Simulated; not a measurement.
What HF and r²SCAN cost for SnSi2HCl

SnSi2HCl has 5 atoms, and is taken here as neutral and with spin multiplicity 1. A run at the r²SCAN-D4/def2-SVP level (85 basis functions) finished in 1.1 s, on 1 thread of an AMD EPYC 9R45 (Zen 5). Every run below took under ten seconds.

Neighbour distances: Sn–Cl 2.54 Å, Sn–Si 2.77 to 3.09 Å, Si–Si 2.25 Å, Sn–H 1.94 Å. Single points, run with an electronic-structure code. Hardware for each run: 1 thread of an AMD EPYC 9R45 (Zen 5).

Method     Basis                    Energy (hartree)  HOMO–LUMO gap (eV)  Wall time  Notes
r²SCAN-D4  def2-SVP (85 functions)  −1253.70012       0.86                1.1 s      no search from other starts; core potential
HF         STO-3G (55 functions)    −6989.54726       –                   0.66 s

No cost ratio is given, since the runs differ in settings.

The r²SCAN-D4/def2-SVP run was launched with:
    dft run input.yaml --threads 1 --pin off --max-ram 2610MiB --events-out events.jsonl --progress --plain --runs-dir runs

Times are wall-clock times, each measured once on a shared host, where other jobs can slow it. The times of the program are those of a development build of December 2026. Unless noted, its times include a search for a lower state from other starts. Results belong to these settings; their convergence is not shown here.
